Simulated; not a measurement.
# Al2SiH4ClF: results and run times by method

Al2SiH4ClF has 9 atoms, and is taken here as neutral and with spin multiplicity 1. A run at the CCSD(T)/def2-SVP level (106 basis functions) needed 6.9 s, on 1 thread of an Intel Xeon 6975P-C (Granite Rapids). Every run below took under a minute.

Neighbour distances include: Al–Cl 2.21 to 2.62 Å, Al–Si 2.42 to 2.49 Å, Al–F 1.65 Å, Si–H 1.49 Å. Single points, computed with an electronic-structure code. Hardware for each run: 1 thread of an Intel Xeon 6975P-C (Granite Rapids).

| Method | Basis | Energy (hartree) | Correlation energy (hartree) | HOMO–LUMO gap (eV) | Dipole (D) | Wall time | Notes |
| --- | --- | --- | --- | --- | --- | --- | --- |
| PBE0 | def2-TZVPD (251 functions) | −1336.42528 | – | 5.23 | 1.07 | 13 s | also forces |
| MP2 | def2-TZVPP (255 functions) | −1334.98050 | −0.71976 | – | – | 10 s | 21 frozen orbitals |
| CCSD(T) | def2-SVP (106 functions) | −1334.31444 | −0.61024 | – | – | 6.9 s | 21 frozen orbitals |

No ratio to PBE0/def2-TZVPD is drawn for MP2/def2-TZVPP or CCSD(T)/def2-SVP, since the runs differ in settings.

The CCSD(T)/def2-SVP run was launched with `dft run input.yaml --threads 1 --pin off --max-ram 2610MiB --events-out events.jsonl --progress --plain --runs-dir runs`.

Times are wall-clock times, each measured once on a host shared with other jobs, which makes it rough. The times of the program are those of a development build of December 2026. Unless noted, its times include a search for a lower state from other starts. Results belong to these settings; their convergence is not shown here.
